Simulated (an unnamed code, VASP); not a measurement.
# What PBE and r²SCAN cost for K3SnHF8

The system is a periodic cell of composition K3SnHF8. A run at the r²SCAN level (26 atoms, 3×3×4 k mesh) took 2.4 min in the unnamed code, on 1 thread of an Arm Neoverse V2.

Cell: 26 atoms, space group C2/c, edges of 8.288, 8.288 and 6.828 Å, angles of 91.6°, 91.6° and 116.2°, 16.17 Å³ per atom. Single points with forces, stress, populations, fields on a grid and field gradients, computed with the unnamed code. Settings: a 3×3×4 k mesh; no spin polarisation. Each run used 1 thread of an Arm Neoverse V2.
- PBE (plane waves to 550 eV with PAW): 1.8 min; gap 5.40 eV, pressure 2.3 GPa, largest force 0.008 eV/Å
- r²SCAN (plane waves to 500 eV with PAW): 2.4 min; gap 6.17 eV, pressure −0.9 GPa, largest force 0.431 eV/Å

No ratio is drawn from the two times, since the runs differ in settings.

The cell is the same as above. Single point with forces, stress and field gradients, run with VASP 6.6.1. Settings: plane waves to 580 eV with PAW (F, H, K_sv, Sn_d); a 3×3×4 k mesh; no spin polarisation; r²SCAN on one NVIDIA H100 GPU and 4 MPI ranks on an AMD EPYC 7R13 (Zen 3). Result: gap 6.16 eV, pressure −0.6 GPa, largest force 0.280 eV/Å.

The r²SCAN (unnamed code) run was launched with `dft run input.yaml --threads 1 --pin off --max-ram 3072MiB --backend cpu --events-out ev --progress --plain --runs-dir out`.

Each time is the wall time of a single run on a host shared with other jobs, which makes it rough. The times of the unnamed code are those of a development build of December 2026. Gaps are read on the k mesh, which can miss the band edges. The results hold for the settings shown, and need not be converged.
